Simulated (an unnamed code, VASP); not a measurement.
# SrHfN2: results and run times by method

The system is a crystal of composition SrHfN2. A run at the r²SCAN level (8 atoms, 8×8×8 k mesh) finished in 29 min in VASP, with 1 MPI rank on an AMD EPYC (Zen 5).

Cell: 8 atoms, space group I4_1/amd, edges of 5.983 Å, angles of 132°, 132° and 70.2°, 14.49 Å³ per atom. Single points with forces and stress, computed with VASP 6.6.1. Settings: an 8×8×8 k mesh; no spin polarisation. Each run used 1 MPI rank on an AMD EPYC (Zen 5).
- PBE (plane waves to 600 eV with PAW (Hf_pv, N, Sr_sv)): 5.9 min; no gap, pressure 1.7 GPa, largest force 0.072 eV/Å
- r²SCAN (plane waves to 660 eV with PAW (Hf_pv, N, Sr_sv)): 29 min; gap 0.33 eV, pressure −0.5 GPa, largest force 0.108 eV/Å

No ratio is drawn from the two times, since the runs differ in settings. The time of r²SCAN includes a first step with PBE, which took 7.0 min.

Starting cell: 8 atoms, space group I4_1/amd, edges of 5.943 Å, angles of 132.1°, 132.1° and 70°, 14.15 Å³ per atom. Relaxation of cell and atoms, computed with the unnamed code. Settings: plane waves to 500 eV with PAW; a 6×6×6 k mesh; no spin polarisation; r²SCAN+rVV10. Result: relaxed volume 14.36 Å³/atom, gap 0.29 eV.

Each step of the r²SCAN run was launched with `mpirun -np 1 vasp_std > vasp.out`.

Each time is the wall time of a single run on a shared host, where other jobs can slow it. Gaps are read on the k mesh, which can miss the band edges. Results belong to these settings; their convergence is not shown here.
